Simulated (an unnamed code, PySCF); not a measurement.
# Timings for C4H9F: PBE, CCSD(T) and more

C4H9F (SMILES CCCCF) has 14 atoms, and is taken here as neutral and with spin multiplicity 1. A run at the CCSD(T)/def2-TZVPP level (281 basis functions) took 5.5 min in the unnamed code, on 4 threads of an Arm Neoverse V1.

Neighbour distances: C–F 1.39 Å, C–C 1.51 to 1.52 Å, C–H 1.09 to 1.10 Å. Single points, computed with the unnamed code. Hardware for each run: 4 threads of an Arm Neoverse V1.

| Method | Basis | Energy (hartree) | Correlation energy (hartree) | HOMO–LUMO gap (eV) | Dipole (D) | Wall time | Notes |
| --- | --- | --- | --- | --- | --- | --- | --- |
| LDA | def2-TZVPP (281 functions) | −255.64519 | – | 7.92 | – | 1.5 s |  |
| BLYP-D4 | def2-TZVPP (281 functions) | −257.70291 | – | 7.91 | – | 2.6 s |  |
| B97M-V | def2-TZVPP (281 functions) | −257.75845 | – | 8.66 | – | 12 s |  |
| r²SCAN-D4 | def2-TZVPP (281 functions) | −257.64918 | – | 9.13 | 1.71 | 6.0 s | also forces |
| HSE06-D4 | def2-TZVPP (281 functions) | −257.49057 | – | 9.57 | – | 4.0 s |  |
| PBE0-D4 | def2-TZVPP (281 functions) | −257.50538 | – | 10.35 | – | 3.3 s |  |
| r²SCANh-D4 | def2-TZVPP (281 functions) | −257.63928 | – | 9.94 | – | 6.5 s |  |
| B2PLYP | def2-TZVPP (281 functions) | −257.58270 | – | – | – | 7.5 s | 5 frozen orbitals |
| MP2 | def2-QZVPP (555 functions) | −257.28757 | −1.02031 | – | – | 45 s | 5 frozen orbitals |
| RPA@PBE | def2-TZVPP (281 functions) | −257.76952 | −1.56447 | – | – | 7.5 s | 5 frozen orbitals |
| CCSD(T) | def2-TZVPP (281 functions) | −257.29063 | −1.03525 | – | – | 5.5 min | 5 frozen orbitals |

At the same numerical settings on the same kind of machine, B2PLYP/def2-TZVPP took about 5.0 times as long as LDA/def2-TZVPP, RPA@PBE/def2-TZVPP about 5.0 times and CCSD(T)/def2-TZVPP about 220 times. No ratio to LDA/def2-TZVPP is drawn for r²SCAN-D4/def2-TZVPP or MP2/def2-QZVPP, since the runs differ in settings.

Another geometry was used too. Neighbour distances: C–F 1.40 Å, C–C 1.51 to 1.53 Å, C–H 1.09 to 1.10 Å. Single points, computed with PySCF 2.14.0. Settings: def2-TZVPD (269 functions); density fitting. Hardware for each run: 2 threads of an Intel Xeon at 2.5 GHz (Skylake/Cascade Lake).

| Method | Energy (hartree) | HOMO–LUMO gap (eV) | Dipole (D) |
| --- | --- | --- | --- |
| PBE | −257.46615 | 7.36 | 1.76 |
| r²SCAN | −257.64510 | 8.48 | 1.81 |
| HF | −256.25298 | 14.80 | 2.06 |
| B3LYP | −257.80075 | 9.07 | 1.87 |

The CCSD(T)/def2-TZVPP run was launched with `dft run in.yaml --threads 4 --pin off --events-out ev --progress --plain --max-ram 10444MiB`.

Times are wall-clock times, each measured once on a host shared with other jobs, which makes it rough. The times of the unnamed code are those of a development build of December 2026. Unless noted, its times include a search for a lower state from other starts. The results hold for the settings shown, and need not be converged.
